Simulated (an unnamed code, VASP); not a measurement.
The cost of calculations on LiNbF6

The system is a crystal of composition LiNbF6. A run at the HSE06 level (8 atoms, 4×4×4 k mesh) took 82 s in the unnamed code, on 4 threads of an Arm Neoverse V1.

Cell: 8 atoms, space group R-3, edges of 5.443 Å, angles of 57.2°, 13.32 Å³ per atom. Single points with forces, stress and bands on a path, run with the unnamed code. Settings: no spin polarisation. Each run used 4 threads of an Arm Neoverse V1.

Method  Basis        k mesh  Gap (eV)  Pressure (GPa)  Largest force (eV/Å)  Wall time  Notes
PBE     PAW, 420 eV  6×6×6   5.62      3.5             0.222                 7.0 s      also fields on a grid
r²SCAN  PAW, 500 eV  6×6×6   6.13      0.0             0.001                 7.6 s
HSE06   PAW, 420 eV  4×4×4   7.61      −0.8            0.386                 82 s
PBE0    PAW, 420 eV  4×4×4   8.41      −0.8            0.381                 74 s       also fields on a grid

No ratio to PBE is drawn for r²SCAN, HSE06 or PBE0, since the runs differ in settings.

Starting cell: 8 atoms, space group R-3, edges of 5.413 Å, angles of 56.3°, 12.81 Å³ per atom. Relaxation of cell and atoms, run with VASP 6.6.1. Settings: plane waves to 830 eV with PAW (F, Li_sv, Nb_sv); a 6×6×6 k mesh; no spin polarisation. r²SCAN result: relaxed volume 13.11 Å³/atom, gap 6.07 eV.

The HSE06 run was launched with:
    dft run input.yaml --threads 4 --pin off --max-ram 5529MiB --backend cpu --events-out ev --progress --plain --runs-dir out

Each time is the wall time of a single run on a host shared with other jobs, which makes it rough. The unnamed code was a development build of December 2026, and later builds may differ in speed. Gaps are read on the k mesh, which can miss the band edges. The results hold for the settings shown, and need not be converged.
